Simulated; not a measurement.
# How long does MP2 take for C2H4BFO?

C2H4BFO (SMILES BC1OC1F) has 9 atoms, and is taken here as neutral and with spin multiplicity 1. A run at the MP2/def2-TZVPP level (211 basis functions) needed 2.3 s, on 2 threads of an Intel Xeon 6975P-C (Granite Rapids). Every run below took under ten seconds.

Neighbour distances include: C–F 1.36 Å, C–O 1.36 to 1.49 Å, C–C 1.51 Å, B–C 1.54 Å. Single points, run with an electronic-structure code. Each one ran with 2 threads of an Intel Xeon 6975P-C (Granite Rapids).

| Method | Basis | Energy (hartree) | Correlation energy (hartree) | HOMO–LUMO gap (eV) | Dipole (D) | Wall time | Notes |
| --- | --- | --- | --- | --- | --- | --- | --- |
| PBE0 | def2-TZVPD (227 functions) | −278.27159 | – | 6.58 | 1.52 | 3.9 s | also forces |
| MP2 | def2-TZVPP (211 functions) | −277.99476 | −0.90605 | – | – | 2.3 s | 5 frozen orbitals |
| CCSD(T) | def2-SVP (90 functions) | −277.52769 | −0.77229 | – | – | 3.3 s | 5 frozen orbitals |

No ratio to PBE0/def2-TZVPD is drawn for MP2/def2-TZVPP or CCSD(T)/def2-SVP, since the runs differ in settings.

Another geometry was used too. Neighbour distances include: C–F 1.35 Å, C–O 1.35 to 1.44 Å, C–C 1.48 Å, B–C 1.55 Å. Single point, run with an electronic-structure code. Settings: def2-SVP (90 functions); no search from other starts. r²SCAN-D4 took 0.70 s on 2 threads of an Intel Xeon 6975P-C (Granite Rapids). Result: energy −278.10044 hartree, HOMO–LUMO gap 4.71 eV.

The MP2/def2-TZVPP run was launched with `dft run input.yaml --threads 2 --pin off --max-ram 5220MiB --events-out events.jsonl --progress --plain --runs-dir runs`.

Each time is the wall time of a single run on a host shared with other jobs, which makes it rough. The program was a development build of December 2026, and later builds may differ in speed. Unless noted, its times include a search for a lower state from other starts. The results hold for the settings shown, and need not be converged.
